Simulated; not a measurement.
# The cost of calculations on W3Si3

W3Si3 has 6 atoms, and is taken here with a charge of −1 and with spin multiplicity 4, which need not be its ground state. A run at the MP2/def2-TZVPD level (258 basis functions) needed 23 s, on 4 threads of an Arm Neoverse V2, building on an earlier run. Every run below took under five minutes.

Neighbour distances: W–W 2.31 to 2.78 Å, W–Si 2.47 to 2.77 Å, Si–Si 2.41 Å. Single points, run with an electronic-structure code. Settings: def2-TZVPD (258 functions); unrestricted; no search from other starts; core potential; started from an earlier run. Hardware for each run: 4 threads of an Arm Neoverse V2.
- PBE-D4: 16 s; energy −1069.53501 hartree
- r²SCAN-D4: 91 s; energy −1069.82156 hartree
- PBE0-D4: 93 s; energy −1069.39361 hartree
- r²SCANh-D4: 2.3 min; energy −1069.72969 hartree
- ωB97X-V: 2.2 min; energy −1069.40788 hartree
- MP2 (15 frozen orbitals): 23 s; energy −1067.32548 hartree, correlation energy −1.49646 hartree

No ratio to PBE-D4 is drawn for the higher levels, because of a start from an earlier run. The highest filled level lies above zero in at least one run, where the extra charge is then held only by the finite basis. ⟨S²⟩ of the unrestricted determinant reaches 7.87, against 3.75 for a pure spin state.

The MP2 run was launched with `dft run in.yaml --threads 4 --pin off --events-out ev --progress --plain --max-ram 4787MiB`.

Times are wall-clock times, each measured once on a host shared with other jobs, which makes it rough. The program was a development build of December 2026, and later builds may differ in speed. The results hold for the settings shown, and need not be converged.
